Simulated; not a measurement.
# The cost of calculations on In32CHO47

The system is a supercell of composition In32CHO47. A run at the r²SCAN level (81 atoms, 1×1×1 k mesh) took 27 s, on 8 threads of an Intel Xeon Platinum 8488C (Sapphire Rapids). Every run below took under five minutes.

Cell: 81 atoms, edges of 10.289 Å, angles of 90°, 13.45 Å³ per atom. Single points with forces, run with an electronic-structure code. Settings: spin-polarised; total moment held. Hardware for each run: 8 threads of an Intel Xeon Platinum 8488C (Sapphire Rapids).

| Method | Basis | k mesh | Gap (eV) | Largest force (eV/Å) | Net moment (μB) | Wall time | Notes |
| --- | --- | --- | --- | --- | --- | --- | --- |
| PBE | PAW (an earlier set), 420 eV | 2×2×2 shifted | 0.70 | 0.104 | 1.00 | 1.8 min | started from an earlier run; also populations, field gradients and analysis of states |
| r²SCAN | PAW (an earlier set), 500 eV | 1×1×1 | 0.64 | 0.267 | 1.00 | 27 s |  |

No ratio is drawn from the two times, since the runs differ in settings.

The r²SCAN run was launched with `dft run input.yaml --threads 8 --pin off --max-ram 19783MiB --backend cpu --events-out ev --progress --plain --runs-dir out`.

Times are wall-clock times, each measured once on a shared host, where other jobs can slow it. The times of the program are those of a development build of December 2026. With spin, its times can include a search for a lower state. Gaps lie between the cell's highest filled and lowest empty level on the k mesh. The results hold for the settings shown, and need not be converged.
